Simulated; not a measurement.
ScAlN2: results and run times by method

ScAlN2 has 4 atoms, and is taken here as neutral and with spin multiplicity 1. A run at the CCSD(T)/def2-TZVPP level (168 basis functions) took 24 s, on 4 threads of an Arm Neoverse V2, building on an earlier run.

Neighbour distances: Sc–Al 3.12 Å, Sc–N 1.98 Å, Al–N 2.09 to 2.14 Å, N–N 1.19 Å. Single points, computed with an electronic-structure code. Settings: no search from other starts; started from an earlier run. Each run used 4 threads of an Arm Neoverse V2.

Method     Basis                       Energy (hartree)  Correlation energy (hartree)  HOMO–LUMO gap (eV)  Dipole (D)  Wall time  Notes
PBE-D4     def2-TZVP (144 functions)   −1112.14332       –                             0.01                2.83        1.6 s      also forces
r²SCAN-D4  def2-TZVP (144 functions)   −1112.47723       –                             0.27                –           2.9 s
PBE0-D4    def2-TZVP (144 functions)   −1112.17244       –                             1.66                –           6.0 s
B2PLYP     def2-TZVP (144 functions)   −1112.24554       –                             –                   –           3.2 s      12 frozen orbitals
CCSD(T)    def2-TZVPP (168 functions)  −1111.34335       −0.79947                      –                   –           24 s       12 frozen orbitals

No ratio to PBE-D4/def2-TZVP is drawn for the higher levels, since the runs differ in settings.

The CCSD(T)/def2-TZVPP run was launched with:
    dft run in.yaml --threads 4 --pin off --events-out ev --progress --plain --max-ram 3916MiB

Times are wall-clock times, each measured once on a host shared with other jobs, which makes it rough. The times of the program are those of a development build of December 2026. Results belong to these settings; their convergence is not shown here.
